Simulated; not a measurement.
# Ga7As at 2 levels of theory: results, times and hardware

The system is a crystal of composition Ga7As. A run at the r²SCAN level (8 atoms, 6×6×6 k mesh) took 49 s, on 1 thread of an Arm Neoverse V2.

Cell: 8 atoms, space group R-3m, edges of 5.588 Å, angles of 74°, 19.68 Å³ per atom. Single points with forces and stress, run with an electronic-structure code. Settings: a 6×6×6 k mesh; no spin polarisation. Each run used 1 thread of an Arm Neoverse V2.

| Method | Basis | Gap (eV) | Pressure (GPa) | Wall time |
| --- | --- | --- | --- | --- |
| PBE | PAW, 420 eV | none | 0.0 | 25 s |
| r²SCAN | PAW, 500 eV | none | −2.4 | 49 s |

No ratio is drawn from the two times, since the runs differ in settings.

The r²SCAN run was launched with `dft run input.yaml --threads 1 --pin off --max-ram 2560MiB --backend cpu --events-out ev --progress --plain --runs-dir out`.

Each time is the wall time of a single run on a host shared with other jobs, which makes it rough. The times of the program are those of a development build of December 2026. The results hold for the settings shown, and need not be converged.
